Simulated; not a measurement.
# C4H5ClOSi at 3 levels of theory: results, times and hardware

C4H5ClOSi (SMILES [SiH3]c1ccc(Cl)o1) has 12 atoms, and is taken here as neutral and with spin multiplicity 1. A run at the CCSD(T)/def2-SVP level (131 basis functions) needed 42 s, on 2 threads of an Intel Xeon at 2.5 GHz (Skylake/Cascade Lake). Every run below took under a minute.

Neighbour distances include: C–Cl 1.71 Å, Si–C 1.87 Å, C–O 1.35 to 1.38 Å, C–C 1.37 to 1.43 Å. Single points, computed with an electronic-structure code. Each one ran with 2 threads of an Intel Xeon at 2.5 GHz (Skylake/Cascade Lake).
- MP2 (def2-TZVPP, 309 functions; 15 frozen orbitals): 32 s; energy −978.92235 hartree, correlation energy −1.17405 hartree
- CCSD(T) (def2-SVP, 131 functions; 15 frozen orbitals): 42 s; energy −978.24799 hartree, correlation energy −1.02293 hartree

No cost ratio is given, since the runs differ in settings.

Another geometry was used too. Neighbour distances include: C–Cl 1.70 Å, Si–C 1.87 Å, C–O 1.34 to 1.36 Å, C–C 1.36 to 1.41 Å. Single point, run with an electronic-structure code. Settings: def2-SVP (131 functions); no search from other starts. r²SCAN-D4 took 5.7 s on 2 threads of an Intel Xeon at 2.5 GHz (Skylake/Cascade Lake). Result: energy −979.72838 hartree, HOMO–LUMO gap 4.67 eV.

The CCSD(T)/def2-SVP run was launched with `dft run input.yaml --threads 2 --pin off --max-ram 5220MiB --events-out events.jsonl --progress --plain --runs-dir runs`.

Each time is the wall time of a single run on a shared host, where other jobs can slow it. The program was a development build of December 2026, and later builds may differ in speed. Unless noted, its times include a search for a lower state from other starts. The results hold for the settings shown, and need not be converged.
